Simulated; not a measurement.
# What PBE and CCSD(T) cost for SbTe4

SbTe4 has 5 atoms, and is taken here as neutral and with spin multiplicity 2. A run at the CCSD(T)/def2-SVP level (130 basis functions) finished in 2.1 min, on 4 threads of an Intel Xeon 6975P-C (Granite Rapids), building on an earlier run. Every run below took under five minutes.

Neighbour distances: Te–Te 2.75 to 3.02 Å, Sb–Te 2.78 to 2.88 Å. Single points, computed with an electronic-structure code. Settings: unrestricted; no search from other starts; core potential; started from an earlier run. Each one ran with 4 threads of an Intel Xeon 6975P-C (Granite Rapids).

| Method | Basis | Energy (hartree) | Correlation energy (hartree) | Dipole (D) | Wall time | Notes |
| --- | --- | --- | --- | --- | --- | --- |
| PBE-D4 | def2-TZVP (250 functions) | −1312.50336 | – | 1.39 | 6.0 s | also forces |
| r²SCAN-D4 | def2-TZVP (250 functions) | −1313.01788 | – | – | 9.5 s |  |
| B3LYP-D4 | def2-TZVP (250 functions) | −1312.94772 | – | – | 13 s |  |
| BHLYP-D4 | def2-TZVP (250 functions) | −1312.20797 | – | – | 13 s |  |
| PBE0-D4 | def2-TZVP (250 functions) | −1312.56138 | – | – | 18 s |  |
| CCSD(T) | def2-SVP (130 functions) | −1307.95862 | −0.63720 | – | 2.1 min | 20 frozen orbitals |

No ratio to PBE-D4/def2-TZVP is drawn for the higher levels, since the runs differ in settings. ⟨S²⟩ of the unrestricted determinant reaches 0.94, against 0.75 for a pure spin state.

The CCSD(T)/def2-SVP run was launched with `dft run in.yaml --threads 4 --pin off --events-out ev --progress --plain --max-ram 8704MiB`.

Times are wall-clock times, each measured once on a host shared with other jobs, which makes it rough. The times of the program are those of a development build of December 2026. Results belong to these settings; their convergence is not shown here.
